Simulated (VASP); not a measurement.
Te: results and run times by method

The system is a crystal of composition Te. A relaxation of cell and atoms at the r²SCAN level (2 atoms, 4×4×4 k mesh) needed 68 s in VASP, with 1 MPI rank on an Intel Xeon 6975P-C (Granite Rapids). Every run below took under five minutes.

Starting cell: 2 atoms, space group Fd-3m, edges of 4.759 Å, angles of 60°, 38.11 Å³ per atom. Relaxations of cell and atoms, computed with VASP 6.6.1. Settings: plane waves to 600 eV with PAW (Te); a 4×4×4 k mesh; no spin polarisation.

Method  Relaxed volume (Å³/atom)  Gap (eV)  Wall time  Hardware
PBEsol  44.32                     none      53 s       1 MPI rank, Intel Xeon Platinum 8259CL (Cascade Lake)
r²SCAN  45.84                     none      68 s       1 MPI rank, Intel Xeon 6975P-C (Granite Rapids)

No ratio is drawn from the two times, since the runs differ in hardware. The cell relaxes to 45.84 Å³ per atom with r²SCAN, against 44.32 with PBEsol. The time of r²SCAN includes a first step with PBE, which took 4.8 s.

Each step of the r²SCAN run was launched with:
    mpirun -np 1 vasp_std > vasp.out

Each time is the wall time of a single run on a shared host, where other jobs can slow it. Results belong to these settings; their convergence is not shown here.
